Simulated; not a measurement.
# C4H5OP: results and run times by method

C4H5OP (SMILES O=[PH]1C=CC=C1) has 11 atoms, and is taken here as neutral and with spin multiplicity 1. A run at the r²SCAN-D4/def2-SVP level (113 basis functions) took 2.9 s, on 2 threads of an Intel Xeon at 2.7 GHz. Every run below took under ten seconds.

Neighbour distances include: P–O 1.46 Å, C–P 1.81 Å, C–C 1.34 to 1.46 Å, P–H 1.40 Å. Single points, run with an electronic-structure code. Each one ran with 2 threads of an Intel Xeon at 2.7 GHz.

| Method | Basis | Energy (hartree) | Wall time | Notes |
| --- | --- | --- | --- | --- |
| r²SCAN-D4 | def2-SVP (113 functions) | −571.53245 | 2.9 s | no search from other starts |
| HF | STO-3G (39 functions) | −563.09394 | 0.41 s |  |

No ratio is drawn from the two times, since the runs differ in settings.

The r²SCAN-D4/def2-SVP run was launched with `dft run input.yaml --threads 2 --pin off --max-ram 4350MiB --events-out events.jsonl --progress --plain --runs-dir runs`.

Times are wall-clock times, each measured once on a host shared with other jobs, which makes it rough. The times of the program are those of a development build of December 2026. Unless noted, its times include a search for a lower state from other starts. Results belong to these settings; their convergence is not shown here.
